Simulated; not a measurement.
# Timings for ReP2H13: PBE, PBE0 and more

ReP2H13 has 16 atoms, and is taken here with a charge of +1 and with spin multiplicity 2. A run at the PBE0-D4/def2-TZVP level (192 basis functions) needed 7.5 s, on 4 threads of an Arm Neoverse V1, building on an earlier run. Every run below took under ten seconds.

Neighbour distances: Re–P 2.44 Å, Re–H 1.64 to 1.70 Å, P–H 1.42 Å. Single points, run with an electronic-structure code. Settings: def2-TZVP (192 functions); unrestricted; no search from other starts; core potential; started from an earlier run. Hardware for each run: 4 threads of an Arm Neoverse V1.
- PBE-D4: 4.8 s; energy −768.20456 hartree
- r²SCAN-D4: 9.5 s; energy −768.47337 hartree
- PBE0-D4: 7.5 s; energy −768.21030 hartree

No ratio to PBE-D4 is drawn for r²SCAN-D4 or PBE0-D4, because of a start from an earlier run.

The PBE0-D4 run was launched with `dft run in.yaml --threads 4 --pin off --events-out ev --progress --plain --max-ram 3916MiB`.

Each time is the wall time of a single run on a shared host, where other jobs can slow it. The program was a development build of December 2026, and later builds may differ in speed. The results hold for the settings shown, and need not be converged.
